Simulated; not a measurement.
# GeSiN2H8: results and run times by method

GeSiN2H8 (SMILES N[SiH2][GeH2][NH2]) has 12 atoms, and is taken here as neutral and with spin multiplicity 1. A run at the CCSD(T)/def2-TZVPP level (264 basis functions) took 3.1 min, on 4 threads of an AMD EPYC 7B13 (Zen 3). Every run below took under five minutes.

Neighbour distances include: Ge–Si 2.40 Å, Ge–N 1.86 Å, Si–N 1.73 Å, Ge–H 1.54 Å. Single points, run with an electronic-structure code. Each run used 4 threads of an AMD EPYC 7B13 (Zen 3).

| Method | Basis | Energy (hartree) | Correlation energy (hartree) | HOMO–LUMO gap (eV) | Dipole (D) | Wall time | Notes |
| --- | --- | --- | --- | --- | --- | --- | --- |
| BLYP-D4 | def2-TZVPP (264 functions) | −2480.92639 | – | 4.19 | – | 1.9 s |  |
| revPBE-D4 | def2-TZVPP (264 functions) | −2480.67122 | – | 4.27 | – | 2.0 s |  |
| B97M-V | def2-TZVPP (264 functions) | −2480.42617 | – | 4.74 | – | 6.5 s |  |
| r²SCAN-D4 | def2-TZVPP (264 functions) | −2480.80888 | – | 4.85 | 2.07 | 3.9 s | also forces |
| HSE06-D4 | def2-TZVPP (264 functions) | −2480.38431 | – | 5.48 | – | 3.5 s |  |
| PBE0-D4 | def2-TZVPP (264 functions) | −2480.39720 | – | 6.24 | – | 3.1 s |  |
| r²SCAN0-D4 | def2-TZVPP (264 functions) | −2480.77266 | – | 6.64 | – | 4.4 s |  |
| PBE-QIDH | def2-TZVPP (264 functions) | −2479.96495 | – | – | – | 5.5 s | 16 frozen orbitals |
| MP2 | def2-QZVPP (513 functions) | −2479.13625 | −1.12662 | – | – | 33 s | 16 frozen orbitals |
| RPA@PBE | def2-TZVPP (264 functions) | −2479.24945 | −1.36359 | – | – | 7.0 s | 16 frozen orbitals |
| CCSD(T) | def2-TZVPP (264 functions) | −2478.84763 | −0.89516 | – | – | 3.1 min | 16 frozen orbitals |

On like hardware and at like settings, PBE-QIDH/def2-TZVPP took about 3.0 times as long as BLYP-D4/def2-TZVPP, RPA@PBE/def2-TZVPP about 3.8 times and CCSD(T)/def2-TZVPP about 100 times. No ratio to BLYP-D4/def2-TZVPP is drawn for r²SCAN-D4/def2-TZVPP or MP2/def2-QZVPP, since the runs differ in settings.

The CCSD(T)/def2-TZVPP run was launched with `dft run in.yaml --threads 4 --pin off --events-out ev --progress --plain --max-ram 10444MiB`.

Times are wall-clock times, each measured once on a shared host, where other jobs can slow it. The times of the program are those of a development build of December 2026. Unless noted, its times include a search for a lower state from other starts. The results hold for the settings shown, and need not be converged.
